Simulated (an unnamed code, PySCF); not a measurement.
# C4H7PS: results and run times by method

C4H7PS (SMILES C#CC[PH](C)=S) has 13 atoms, and is taken here as neutral and with spin multiplicity 1. A run at the CCSD(T)/def2-SVP level (127 basis functions) finished in 29 s in the unnamed code, on 2 threads of an Intel Xeon at 2.7 GHz.

Neighbour distances include: P–S 1.94 Å, C–P 1.82 to 1.86 Å, C–C 1.22 to 1.45 Å, P–H 1.43 Å. Single points, run with the unnamed code. Each run used 2 threads of an Intel Xeon at 2.7 GHz.

| Method | Basis | Energy (hartree) | Correlation energy (hartree) | Wall time | Notes |
| --- | --- | --- | --- | --- | --- |
| MP2 | def2-TZVPP (306 functions) | −894.84499 | −0.98177 | 23 s | 14 frozen orbitals |
| CCSD(T) | def2-SVP (127 functions) | −894.29748 | −0.87675 | 29 s | 14 frozen orbitals |

No ratio is drawn from the two times, since the runs differ in settings.

Another geometry was used too. Neighbour distances include: P–S 1.93 Å, C–P 1.83 to 1.85 Å, C–C 1.20 to 1.44 Å, P–H 1.40 Å. NMR calculation with field gradients, computed with PySCF 2.14.0 (with in-house routines). Settings: pcSseg-1 (151 functions); density fitting; PBE0. Result: mean C shielding 134.0 ppm, mean H shielding 28.91 ppm, HOMO–LUMO gap 6.77 eV.

Neighbour distances include: P–S 1.93 Å, C–P 1.83 to 1.85 Å, C–C 1.20 to 1.44 Å, P–H 1.40 Å. Single point, computed with the unnamed code. Settings: def2-SVP (127 functions); no search from other starts. r²SCAN-D4 took 2.8 s on 2 threads of an Intel Xeon at 2.7 GHz. Result: energy −895.63842 hartree.

The CCSD(T)/def2-SVP run was launched with `dft run input.yaml --threads 2 --pin off --max-ram 4350MiB --events-out events.jsonl --progress --plain --runs-dir runs`.

Times are wall-clock times, each measured once on a host shared with other jobs, which makes it rough. The times of the unnamed code are those of a development build of December 2026. Unless noted, its times include a search for a lower state from other starts. Results belong to these settings; their convergence is not shown here.
